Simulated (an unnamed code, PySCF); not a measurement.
# What r²SCAN and CCSD(T) cost for C3H11FSi2

C3H11FSi2 (SMILES CC[SiH](F)[SiH2]C) has 17 atoms, and is taken here as neutral and with spin multiplicity 1. A run at the CCSD(T)/def2-SVP level (147 basis functions) took 18 s in the unnamed code, on 4 threads of an Arm Neoverse V2.

Neighbour distances include: Si–Si 2.35 Å, Si–F 1.66 Å, Si–C 1.89 to 1.90 Å, C–C 1.54 Å. Single points, computed with the unnamed code. Each run used 4 threads of an Arm Neoverse V2.
- MP2 (def2-TZVPP, 362 functions; 14 frozen orbitals): 6.9 s; energy −798.53321 hartree, correlation energy −1.03262 hartree
- CCSD(T) (def2-SVP, 147 functions; 14 frozen orbitals): 18 s; energy −797.95752 hartree, correlation energy −0.92376 hartree

No cost ratio is given, since the runs differ in settings.

Another geometry was used too. Neighbour distances include: Si–Si 2.31 Å, Si–F 1.63 Å, Si–C 1.90 Å, C–C 1.52 Å. NMR calculation with field gradients, run with PySCF 2.14.0 (with in-house routines). Settings: pcSseg-1 (171 functions); density fitting; PBE0. Result: mean C shielding 183.9 ppm, mean H shielding 29.94 ppm, HOMO–LUMO gap 7.70 eV.

Another geometry was used too. Neighbour distances include: Si–Si 2.31 Å, Si–F 1.63 Å, Si–C 1.90 to 1.91 Å, C–C 1.52 Å. Single point, computed with the unnamed code. Settings: def2-SVP (147 functions); no search from other starts. r²SCAN-D4 took 1.6 s on 4 threads of an Arm Neoverse V2. Result: energy −799.31227 hartree.

The CCSD(T)/def2-SVP run was launched with `dft run input.yaml --threads 4 --pin off --max-ram 7830MiB --events-out events.jsonl --progress --plain --runs-dir runs`.

Each time is the wall time of a single run on a shared host, where other jobs can slow it. The unnamed code was a development build of December 2026, and later builds may differ in speed. Unless noted, its times include a search for a lower state from other starts. Results belong to these settings; their convergence is not shown here.
